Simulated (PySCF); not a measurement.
# C5H6F: results and run times by method

C5H6F (SMILES C[c+]1cc1CF) has 12 atoms, and is taken here with a charge of +1 and with spin multiplicity 1. A TDDFT calculation at the PBE0/def2-SVPD level (171 basis functions) needed 16 s in PySCF, on 1 thread of an Arm Neoverse V2. Every run below took under a minute.

Neighbour distances: C–F 1.36 Å, C–C 1.38 to 1.45 Å, C–H 1.07 to 1.10 Å. TDDFT calculations with polarisability, computed with PySCF 2.14.0 (with in-house routines). Settings: density fitting. Each one ran with 1 thread of an Arm Neoverse V2.
- KT2 (pcseg-1, 114 functions; 3 singlets and 5 triplets): 9.1 s; lowest singlet excitation 5.34 eV, HOMO–LUMO gap 5.20 eV
- PBE0 (def2-SVPD, 171 functions; 6 singlets and 2 triplets; also fields on a grid): 16 s; lowest singlet excitation 6.55 eV, HOMO–LUMO gap 7.89 eV

No ratio is drawn from the two times, since the runs differ in settings.

Times are wall-clock times, each measured once on a shared host, where other jobs can slow it. The results hold for the settings shown, and need not be converged.
